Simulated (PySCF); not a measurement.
# What B97-2 and PBE0 cost for C7H10O

C7H10O (SMILES CC(C)(C)C#CC=O) has 18 atoms, and is taken here as neutral and with spin multiplicity 1. A TDDFT calculation at the PBE0/def2-SVPD level (243 basis functions) needed 54 s in PySCF, on 1 thread of an Arm Neoverse V2. Every run below took under a minute.

Neighbour distances: C–O 1.20 Å, C–C 1.21 to 1.53 Å, C–H 1.09 to 1.11 Å. TDDFT calculations with polarisability, computed with PySCF 2.14.0 (with in-house routines). Settings: density fitting. Each run used 1 thread of an Arm Neoverse V2.
- B97-2 (pcSseg-1, 186 functions; 6 singlets and 5 triplets): 32 s; lowest singlet excitation 3.88 eV, HOMO–LUMO gap 5.72 eV
- PBE0 (def2-SVPD, 243 functions; 6 singlets and 2 triplets; also fields on a grid): 54 s; lowest singlet excitation 3.83 eV, HOMO–LUMO gap 6.03 eV

No ratio is drawn from the two times, since the runs differ in settings.

Times are wall-clock times, each measured once on a shared host, where other jobs can slow it. Results belong to these settings; their convergence is not shown here.
